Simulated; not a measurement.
# What PBE and CCSD(T) cost for C2H8O3Si

C2H8O3Si has 14 atoms, and is taken here as neutral and with spin multiplicity 1. A run at the CCSD(T)/def2-SVP level (128 basis functions) took 23 s, on 2 threads of an Arm Neoverse V2.

Neighbour distances at the start include: Si–O 1.68 Å, Si–C 1.87 Å, C–O 1.42 Å, O–H 1.01 Å. Geometry optimisations, run with an electronic-structure code. Settings: 6-31G (74 functions).

| Method | Energy (hartree) | Dipole (D) | Wall time | Hardware |
| --- | --- | --- | --- | --- |
| PBE-D4 | −595.66832 | 1.73 | 87 s | 1 thread, Arm Neoverse V1 |
| CAM-B3LYP-D4 | −596.04895 | 1.68 | 52 s | 2 threads, Arm Neoverse V1 |

No cost ratio is given, since the runs differ in hardware.

Another geometry was used too. Neighbour distances include: Si–O 1.66 to 1.67 Å, Si–C 1.86 Å, C–O 1.41 Å, O–H 0.96 Å. Single points, run with an electronic-structure code. Each one ran with 2 threads of an Arm Neoverse V2.

| Method | Basis | Energy (hartree) | Correlation energy (hartree) | Wall time | Notes |
| --- | --- | --- | --- | --- | --- |
| MP2 | def2-TZVPP (309 functions) | −595.42160 | −1.18909 | 7.8 s | 10 frozen orbitals |
| CCSD(T) | def2-SVP (128 functions) | −594.75049 | −1.01037 | 23 s | 10 frozen orbitals |

No ratio is drawn from the two times, since the runs differ in settings.

Another geometry was used too. Neighbour distances include: Si–O 1.63 Å, Si–C 1.90 Å, C–O 1.40 Å, O–H 0.95 Å. Single point, computed with an electronic-structure code. Settings: def2-SVP (128 functions); no search from other starts. r²SCAN-D4 took 2.0 s on 2 threads of an Arm Neoverse V2. Result: energy −595.81743 hartree.

The CCSD(T)/def2-SVP run was launched with `dft run input.yaml --threads 2 --pin off --max-ram 4350MiB --events-out events.jsonl --progress --plain --runs-dir runs`.

Times are wall-clock times, each measured once on a shared host, where other jobs can slow it. The times of the program are those of a development build of December 2026. Unless noted, its times include a search for a lower state from other starts. Results belong to these settings; their convergence is not shown here.
